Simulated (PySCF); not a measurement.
# Timings for ErH2OF3: BLYP, CAM-B3LYP and more

ErH2OF3 has 7 atoms, and is taken here as neutral and with spin multiplicity 1. A run at the CAM-B3LYP level (99 basis functions) finished in 6.7 s in PySCF, on 2 threads of an Arm Neoverse V1, building on an earlier run. Every run below took under ten seconds.

Neighbour distances: Er–F 2.01 Å, Er–O 2.39 Å, O–H 0.98 Å. Single points with forces, computed with PySCF 2.14.0. Settings: Er lcecp-1-SVP with ECP57, F def2-SVP, O def2-SVP, H def2-SVP (99 functions); density fitting; 11 f electrons in the core, outside the multiplicity; started from an earlier run. Hardware for each run: 2 threads of an Arm Neoverse V1.

| Method | Energy (hartree) | HOMO–LUMO gap (eV) | Dipole (D) | Wall time |
| --- | --- | --- | --- | --- |
| BLYP | −414.14026 | 5.36 | 6.92 | 5.2 s |
| TPSS | −414.22317 | 5.87 | 6.96 | 7.5 s |
| HF | −412.15044 | 16.01 | 7.54 | 2.4 s |
| CAM-B3LYP | −414.08445 | 10.54 | 7.17 | 6.7 s |

No ratio to BLYP is drawn for TPSS or CAM-B3LYP, because of a start from an earlier run.

The CAM-B3LYP run was launched with `OMP_NUM_THREADS=2 python run.py`.

Each time is the wall time of a single run on a shared host, where other jobs can slow it. The results hold for the settings shown, and need not be converged.
